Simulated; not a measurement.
# Timings for C3H9GaOSi: r²SCAN, CCSD(T) and more

C3H9GaOSi has 15 atoms, and is taken here as neutral and with spin multiplicity 1. A run at the CCSD(T)/def2-SVP level (151 basis functions) needed 58 s, on 2 threads of an Arm Neoverse V2. Every run below took under a minute.

Neighbour distances include: Ga–O 1.82 Å, Ga–C 1.94 Å, Si–C 1.85 Å, C–O 1.34 Å. Single points, run with an electronic-structure code. Each run used 2 threads of an Arm Neoverse V2.
- MP2 (def2-TZVPP, 340 functions; 18 frozen orbitals): 15 s; energy −2407.07069 hartree, correlation energy −1.09185 hartree
- CCSD(T) (def2-SVP, 151 functions; 18 frozen orbitals): 58 s; energy −2406.39836 hartree, correlation energy −0.99383 hartree

No ratio is drawn from the two times, since the runs differ in settings.

Another geometry was used too. Neighbour distances include: Ga–O 1.76 Å, Ga–C 2.02 Å, Si–C 1.87 Å, C–O 1.35 Å. Single point, computed with an electronic-structure code. Settings: def2-SVP (151 functions); no search from other starts. r²SCAN-D4 took 3.3 s on 2 threads of an Arm Neoverse V2. Result: energy −2408.66735 hartree, HOMO–LUMO gap 4.05 eV.

The CCSD(T)/def2-SVP run was launched with `dft run input.yaml --threads 2 --pin off --max-ram 5220MiB --events-out events.jsonl --progress --plain --runs-dir runs`.

Times are wall-clock times, each measured once on a shared host, where other jobs can slow it. The times of the program are those of a development build of December 2026. Unless noted, its times include a search for a lower state from other starts. The results hold for the settings shown, and need not be converged.
